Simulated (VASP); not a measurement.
# How long does PBE0 take for CaEuS2?

The system is a crystal of composition CaEuS2. A run at the PBE0 level (4 atoms, 4×4×2 k mesh) finished in 16 min in VASP, with 4 MPI ranks on an Intel Xeon Platinum 8375C (Ice Lake).

Cell: 4 atoms, space group P4/mmm, edges of 4.107, 4.107 and 5.806 Å, angles of 90°, 24.49 Å³ per atom. Single points with forces, stress and populations, run with VASP 6.6.1. Settings: spin-polarised.
- RPBE-D4+U (plane waves to 600 eV with PAW (Ca_sv, Eu, S); 6×6×4 mesh; U = 6 eV on Eu): 2.3 min with 1 MPI rank on an Intel Xeon Platinum 8559C (Emerald Rapids); gap 0.61 eV, pressure 0.7 GPa, net moment 7.00 μB
- revPBE-D4+U (plane waves to 600 eV with PAW (Ca_sv, Eu, S); 6×6×4 mesh; U = 6 eV on Eu; also fields on a grid): 2.4 min with 1 MPI rank on an Intel Xeon Platinum 8559C (Emerald Rapids); gap 0.58 eV, pressure 0.3 GPa, net moment 7.00 μB
- PBE0 (plane waves to 520 eV with PAW (Ca_sv, Eu, S); 4×4×2 mesh; also fields on a grid): 16 min with 4 MPI ranks on an Intel Xeon Platinum 8375C (Ice Lake); gap 1.35 eV, pressure 1.1 GPa, net moment 7.00 μB

No ratio to RPBE-D4+U is drawn for PBE0, since the runs differ in hardware and settings. The time of PBE0 includes a first step with PBE, which took 26 s.

Each step of the PBE0 run was launched with `mpirun -np 4 vasp_std > vasp.out`.

Each time is the wall time of a single run on a host shared with other jobs, which makes it rough. Gaps are read on the k mesh, which can miss the band edges. The results hold for the settings shown, and need not be converged.
